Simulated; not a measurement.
CH8ClNSi2 at 2 levels of theory: results, times and hardware

CH8ClNSi2 has 13 atoms, and is taken here with a charge of +1 and with spin multiplicity 2. A run at the HSE06-D3(BJ)-ATM/def2-SVP level (122 basis functions) needed 1.8 s, on 4 threads of an AMD EPYC 9R45 (Zen 5). Every run below took under ten seconds.

Neighbour distances include: Si–Cl 2.07 Å, Si–N 1.71 to 1.73 Å, C–N 1.46 Å, Si–H 1.48 to 1.49 Å. Single points with forces, computed with an electronic-structure code. Settings: unrestricted. Hardware for each run: 4 threads of an AMD EPYC 9R45 (Zen 5).

Method            Basis                       Energy (hartree)  Wall time  Notes
HSE06-D3(BJ)-ATM  def2-SVP (122 functions)    −1135.66376       1.8 s
r²SCANh           def2-TZVPP (300 functions)  −1138.91031       8.0 s      scalar-relativistic

No ratio is drawn from the two times, since the runs differ in settings.

The HSE06-D3(BJ)-ATM/def2-SVP run was launched with:
    dft run in.yaml --threads 4 --pin off --events-out ev --progress --plain --max-ram 10444MiB

Times are wall-clock times, each measured once on a shared host, where other jobs can slow it. The program was a development build of December 2026, and later builds may differ in speed. Unless noted, its times include a search for a lower state from other starts. Results belong to these settings; their convergence is not shown here.
